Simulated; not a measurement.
# How long does HSE06 take for InSi53?

The system is a supercell of composition InSi53. A run at the HSE06 level (54 atoms, 1×1×1 shifted k mesh) took 36 s, on one NVIDIA H100 GPU and 4 threads of an AMD EPYC 7R13 (Zen 3), building on an earlier run. Every run below took under a minute.

Cell: 54 atoms, edges of 11.603 Å, angles of 60°, 20.46 Å³ per atom. Single points with forces, run with an electronic-structure code. Settings: spin-polarised; total moment held. Hardware for each run: one NVIDIA H100 GPU and 4 threads of an AMD EPYC 7R13 (Zen 3).
- r²SCAN (plane waves to 500 eV with PAW (an earlier set); 2×2×2 shifted mesh): 11 s; no gap, largest force 0.083 eV/Å, net moment 1.00 μB
- HSE06 (plane waves to 420 eV with PAW (an earlier set); 1×1×1 shifted mesh; started from an earlier run; also populations, field gradients and analysis of states): 36 s; largest force 0.538 eV/Å

No ratio is drawn from the two times, since the runs differ in settings. At one k point in this cell, the results of HSE06 may be off.

Times are wall-clock times, each measured once on a host shared with other jobs, which makes it rough. Other jobs may have used the GPU too. The program was a development build of December 2026, and later builds may differ in speed. With spin, its times can include a search for a lower state. Results belong to these settings; their convergence is not shown here.
